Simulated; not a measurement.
# What r²SCAN and PBE0 cost for BN5H6

BN5H6 (SMILES N=NB(N)NN) has 12 atoms, and is taken here as neutral and with spin multiplicity 3, which need not be its ground state. A run at the PBE0/def2-SVPD level (168 basis functions) took 4.8 s, on 2 threads of an Intel Xeon Platinum 8488C (Sapphire Rapids). Every run below took under ten seconds.

Neighbour distances: N–N 1.24 to 1.39 Å, B–N 1.40 to 1.49 Å, N–H 1.01 to 1.06 Å. Single point, run with an electronic-structure code. Settings: def2-SVPD (168 functions); unrestricted. PBE0 took 4.8 s on 2 threads of an Intel Xeon Platinum 8488C (Sapphire Rapids). Result: energy −301.62764 hartree.

Another geometry was used too. Neighbour distances: N–N 1.21 to 1.42 Å, B–N 1.40 to 1.44 Å, N–H 1.00 to 1.06 Å. Single point, computed with an electronic-structure code. Settings: def2-SVP (114 functions); unrestricted; no search from other starts. r²SCAN-D4 took 2.4 s on 2 threads of an Intel Xeon Platinum 8488C (Sapphire Rapids). Result: energy −301.77504 hartree.

The PBE0/def2-SVPD run was launched with `dft run input.yaml --threads 2 --pin off --max-ram 4350MiB --events-out events.jsonl --progress --plain --runs-dir runs`.

Times are wall-clock times, each measured once on a host shared with other jobs, which makes it rough. The times of the program are those of a development build of December 2026. Unless noted, its times include a search for a lower state from other starts. Results belong to these settings; their convergence is not shown here.
